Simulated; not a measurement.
The cost of calculations on La36CO54

The system is a supercell of composition La36CO54 with a charge of +1 per cell. A run at the HSE06 level (91 atoms, 1×1×1 k mesh) took 16 min, on 8 threads of an AMD EPYC 7R13 (Zen 3), building on an earlier run.

Cell: 91 atoms, edges of 11.822, 11.822 and 12.376 Å, angles of 90°, 90° and 120°, 16.46 Å³ per atom. Single points with forces, computed with an electronic-structure code. Settings: spin-polarised; total moment held. Each one ran with 8 threads of an AMD EPYC 7R13 (Zen 3).

Method  Basis                         k mesh         Gap (eV)  Largest force (eV/Å)  Net moment (μB)  Wall time  Notes
PBE     PAW (an earlier set), 420 eV  2×2×2 shifted  0.82      0.039                 1.00             4.5 min    started from an earlier run; also populations, field gradients and analysis of states
r²SCAN  PAW (an earlier set), 500 eV  1×1×1          1.39      0.098                 1.00             55 s
HSE06   PAW (an earlier set), 420 eV  1×1×1          2.14      0.352                 1.00             16 min     started from an earlier run; also populations, field gradients and analysis of states

No ratio to PBE is drawn for r²SCAN or HSE06, since the runs differ in settings.

The HSE06 run was launched with:
    dft run input.yaml --threads 8 --pin off --max-ram 19783MiB --backend cpu --events-out ev --progress --plain --runs-dir out

Times are wall-clock times, each measured once on a shared host, where other jobs can slow it. The times of the program are those of a development build of December 2026. With spin, its times can include a search for a lower state. Gaps lie between the cell's highest filled and lowest empty level on the k mesh. The results hold for the settings shown, and need not be converged.
